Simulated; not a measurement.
# The cost of calculations on CH7FOSSi2

CH7FOSSi2 has 13 atoms, and is taken here with a charge of +1 and with spin multiplicity 2. A run at the CCSD(T)/def2-TZVPP level (317 basis functions) took 30 s, on one NVIDIA H100 GPU and 2 threads of an AMD EPYC 7R13 (Zen 3). Every run below took under a minute.

Neighbour distances include: Si–S 2.11 to 2.15 Å, Si–F 1.60 Å, Si–O 1.63 Å, C–O 1.41 Å. Single points, computed with an electronic-structure code. Settings: unrestricted. Each one ran with one NVIDIA H100 GPU and 2 threads of an AMD EPYC 7R13 (Zen 3).

| Method | Basis | Energy (hartree) | Correlation energy (hartree) | Wall time | Notes |
| --- | --- | --- | --- | --- | --- |
| PBE-D4 | def2-TZVPP (317 functions) | −1193.78927 | – | 5.5 s |  |
| r²SCAN-D4 | def2-TZVPP (317 functions) | −1194.30471 | – | 7.0 s |  |
| B3LYP-D4 | def2-TZVPP (317 functions) | −1194.55996 | – | 5.5 s |  |
| PBE0-D4 | def2-TZVPP (317 functions) | −1193.87421 | – | 4.1 s |  |
| ωB97M-V | def2-TZVPP (317 functions) | −1194.33263 | – | 9.0 s |  |
| B2PLYP | def2-TZVPP (317 functions) | −1193.96600 | – | 6.5 s | 18 frozen orbitals |
| MP2 | def2-QZVPP (591 functions) | −1192.76507 | −1.12311 | 15 s | 18 frozen orbitals |
| CCSD(T) | def2-TZVPP (317 functions) | −1192.74147 | −1.14019 | 30 s | 18 frozen orbitals |

No ratio to PBE-D4/def2-TZVPP is drawn for the higher levels, because of different settings or searches for a lower state.

The CCSD(T)/def2-TZVPP run was launched with `dft run in.yaml --threads 2 --pin off --events-out ev --progress --plain --max-ram 20480MiB --backend cuda --devices 0, --max-vram 18GiB`.

Each time is the wall time of a single run on a host shared with other jobs, which makes it rough. Other jobs may have used the GPU too. The times of the program are those of a development build of December 2026. Unless noted, its times include a search for a lower state from other starts. Results belong to these settings; their convergence is not shown here.
